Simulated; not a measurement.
# How long does CCSD(T) take for Si2NH8S?

Si2NH8S (SMILES [NH3+][SiH2]S[SiH3]) has 12 atoms, and is taken here with a charge of +1 and with spin multiplicity 1. A run at the CCSD(T)/def2-SVP level (108 basis functions) finished in 5.4 s, on 2 threads of an Arm Neoverse V2.

Neighbour distances: Si–S 2.09 to 2.22 Å, Si–N 1.94 Å, Si–H 1.48 to 1.49 Å, N–H 1.03 Å. Single points, computed with an electronic-structure code. Each run used 2 threads of an Arm Neoverse V2.

| Method | Basis | Energy (hartree) | Correlation energy (hartree) | HOMO–LUMO gap (eV) | Wall time | Notes |
| --- | --- | --- | --- | --- | --- | --- |
| PBE0 | def2-TZVPD (241 functions) | −1036.16947 | – | 6.81 | 8.4 s | also forces |
| MP2 | def2-TZVPP (269 functions) | −1035.05897 | −0.64097 | – | 5.1 s | 16 frozen orbitals |
| CCSD(T) | def2-SVP (108 functions) | −1034.58644 | −0.58427 | – | 5.4 s | 16 frozen orbitals |

No ratio to PBE0/def2-TZVPD is drawn for MP2/def2-TZVPP or CCSD(T)/def2-SVP, since the runs differ in settings.

Another geometry was used too. Neighbour distances: Si–S 2.09 to 2.23 Å, Si–N 1.92 Å, Si–H 1.45 to 1.46 Å, N–H 1.02 Å. Single point, run with an electronic-structure code. Settings: def2-SVP (108 functions); no search from other starts. r²SCAN-D4 took 1.7 s on 2 threads of an Arm Neoverse V2. Result: energy −1036.09234 hartree.

The CCSD(T)/def2-SVP run was launched with `dft run input.yaml --threads 2 --pin off --max-ram 4350MiB --events-out events.jsonl --progress --plain --runs-dir runs`.

Each time is the wall time of a single run on a shared host, where other jobs can slow it. The times of the program are those of a development build of December 2026. Unless noted, its times include a search for a lower state from other starts. Results belong to these settings; their convergence is not shown here.
